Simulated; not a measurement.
# How long does B2PLYP take for C12H25Cl?

C12H25Cl (SMILES CCCCCCCCCCCCCl) has 38 atoms, and is taken here as neutral and with spin multiplicity 3, which need not be its ground state. A run at the B2PLYP/def2-TZVPP level (764 basis functions) took 23 s, on one NVIDIA H100 GPU and 11 threads of an AMD EPYC 7R13 (Zen 3). Every run below took under a minute.

Neighbour distances: C–Cl 1.88 Å, C–C 1.59 to 1.60 Å, C–H 1.14 to 1.15 Å. The geometry need not be a minimum. Single point with forces, run with an electronic-structure code. Settings: def2-TZVP (559 functions); restricted open-shell. LC-ωPBE took 8.0 s on one NVIDIA H100 GPU and 11 threads of an AMD EPYC 7R13 (Zen 3). Result: energy −932.00851 hartree, dipole 0.35 D.

Another geometry was used too. Neighbour distances: C–Cl 1.74 Å, C–C 1.44 to 1.62 Å, C–H 1.04 to 1.19 Å. The geometry need not be a minimum. Single point, computed with an electronic-structure code. Settings: def2-TZVPP (764 functions); unrestricted; no search from other starts. B2PLYP (17 frozen orbitals) took 23 s on one NVIDIA H100 GPU and 11 threads of an AMD EPYC 7R13 (Zen 3). Result: energy −931.82496 hartree.

The B2PLYP/def2-TZVPP run was launched with `dft run in.yaml --threads 11 --pin off --events-out ev --progress --plain --max-ram 174080MiB --backend cuda --devices 0, --max-vram 75GiB`.

Each time is the wall time of a single run on a host shared with other jobs, which makes it rough. The program was a development build of December 2026, and later builds may differ in speed. Unless noted, its times include a search for a lower state from other starts. Results belong to these settings; their convergence is not shown here.
